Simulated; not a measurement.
# How long does CCSDT(Q) take for GeSiCl?

GeSiCl has 3 atoms, and is taken here as neutral and with spin multiplicity 2. A run at the CCSDT(Q)/cc-pVDZ level (63 basis functions) finished in 96 s, on 1 thread of an Arm Neoverse V1.

Neighbour distances: Ge–Cl 2.42 Å, Ge–Si 2.37 Å, Si–Cl 2.27 Å. Single points, run with an electronic-structure code. Each one ran with 1 thread of an Arm Neoverse V1.

| Method | Basis | Energy (hartree) | Correlation energy (hartree) | Wall time | Notes |
| --- | --- | --- | --- | --- | --- |
| LDA | cc-pVDZ (63 functions) | −2820.85288 | – | 5.5 s | unrestricted |
| PBE | cc-pVDZ (63 functions) | −2826.00422 | – | 6.0 s | unrestricted |
| r²SCAN | cc-pVDZ (63 functions) | −2826.57545 | – | 22 s | unrestricted |
| HF | cc-pVDZ (63 functions) | −2823.74663 | – | 7.0 s | unrestricted |
| B3LYP | cc-pVDZ (63 functions) | −2826.72385 | – | 5.5 s | unrestricted |
| PBE0 | cc-pVDZ (63 functions) | −2826.11366 | – | 5.5 s | unrestricted |
| ωB97M-V | cc-pVDZ (63 functions) | −2826.49764 | – | 25 s | unrestricted |
| B2PLYP | cc-pVDZ (63 functions) | −2825.95618 | – | 9.5 s | 24 frozen orbitals; unrestricted |
| MP2 | STO-3G (36 functions) | −2791.93267 | −0.05606 | 2.7 s | 24 frozen orbitals; unrestricted; also forces |
| RPA@PBE | cc-pVDZ (63 functions) | −2824.19764 | −0.48639 | 11 s | 24 frozen orbitals; unrestricted |
| SC-NEVPT2(15,9) | cc-pVDZ (63 functions) | −2823.98254 | – | 6.5 s | frozen core; restricted open-shell; density fitting; also forces |
| CCSD(T) | cc-pVDZ (63 functions) | −2824.07092 | −0.32429 | 28 s | 24 frozen orbitals; unrestricted |
| CCSDT(Q) | cc-pVDZ (63 functions) | −2824.07355 | −0.32692 | 96 s | 24 frozen orbitals; unrestricted |

No ratio to PBE/cc-pVDZ is drawn for the higher levels, because of different settings or searches for a lower state. CCSDT(Q)/cc-pVDZ lies 2.63 millihartree below CCSD(T)/cc-pVDZ.

The CCSDT(Q)/cc-pVDZ run was launched with `dft run in.yaml --threads 1 --pin off --events-out ev --progress --plain --max-ram 2393MiB`.

Times are wall-clock times, each measured once on a shared host, where other jobs can slow it. The program was a development build of December 2026, and later builds may differ in speed. Unless noted, its times include a search for a lower state from other starts. Results belong to these settings; their convergence is not shown here.
